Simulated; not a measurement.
# The cost of calculations on SnBi2O4

The system is a crystal of composition SnBi2O4. A run at the r²SCAN level (7 atoms, 12×12×12 k mesh) finished in 3.3 min, on 1 thread of an Intel Xeon at 2.5 GHz (Skylake/Cascade Lake). Every run below took under five minutes.

Starting cell: 7 atoms, space group R-3m, edges of 6.835 Å, angles of 41.7°, 18.24 Å³ per atom. Relaxation of cell and atoms, run with an electronic-structure code. Settings: plane waves to 420 eV with PAW; a 3×3×3 k mesh; no spin polarisation. PBE took 3.3 min on 1 thread of an Intel Xeon at 2.5 GHz (Skylake/Cascade Lake). Result: relaxed volume 38.82 Å³/atom, no gap.

Another cell: 7 atoms, space group R-3m, edges of 11.676 Å, angles of 18°, 18.94 Å³ per atom. Single point with forces and stress, run with an electronic-structure code. Settings: plane waves to 500 eV with PAW; a 12×12×12 k mesh; no spin polarisation. r²SCAN took 3.3 min on 1 thread of an Intel Xeon at 2.5 GHz (Skylake/Cascade Lake). Result: no gap, pressure −2.8 GPa, largest force 0.268 eV/Å.

The r²SCAN run was launched with `dft run input.yaml --threads 1 --pin off --max-ram 2560MiB --backend cpu --events-out ev --progress --plain --runs-dir out`.

Each time is the wall time of a single run on a shared host, where other jobs can slow it. The program was a development build of December 2026, and later builds may differ in speed. The 3×3×3 mesh is coarse, and a denser one would cost more. Results belong to these settings; their convergence is not shown here.
